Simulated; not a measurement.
# Timings for Hf30TaO64: r²SCAN and HSE06

The system is a supercell of composition Hf30TaO64 with a charge of +1 per cell. A run at the HSE06 level (95 atoms, 1×1×1 shifted k mesh) finished in 66 s, on one NVIDIA GB200 GPU and 8 threads of an Arm Neoverse V2. Every run below took under five minutes.

Cell: 95 atoms, edges of 10.192, 10.353 and 10.541 Å, angles of 90°, 99.6° and 90°, 11.54 Å³ per atom. Single points with forces, populations and analysis of states, run with an electronic-structure code. Settings: a 1×1×1 shifted k mesh; no spin polarisation; symmetry off. Each one ran with one NVIDIA GB200 GPU and 8 threads of an Arm Neoverse V2.
- r²SCAN (plane waves to 500 eV with PAW): 5.8 s; gap 0.06 eV, largest force 0.241 eV/Å
- HSE06 (plane waves to 420 eV with PAW): 66 s; gap 0.27 eV, largest force 0.526 eV/Å

No ratio is drawn from the two times, since the runs differ in settings. At one k point in this cell, the results of HSE06 may be off.

The HSE06 run was launched with `dft run in.yaml --threads 8 --pin off --max-ram 118750MiB --runs-dir r --events-out ev --progress --plain --backend cuda --devices 0, --max-vram 170GiB`.

Times are wall-clock times, each measured once on a host shared with other jobs, which makes it rough. Other jobs may have used the GPU too. The program was a development build of December 2026, and later builds may differ in speed. Gaps lie between the cell's highest filled and lowest empty level on the k mesh. The results hold for the settings shown, and need not be converged.
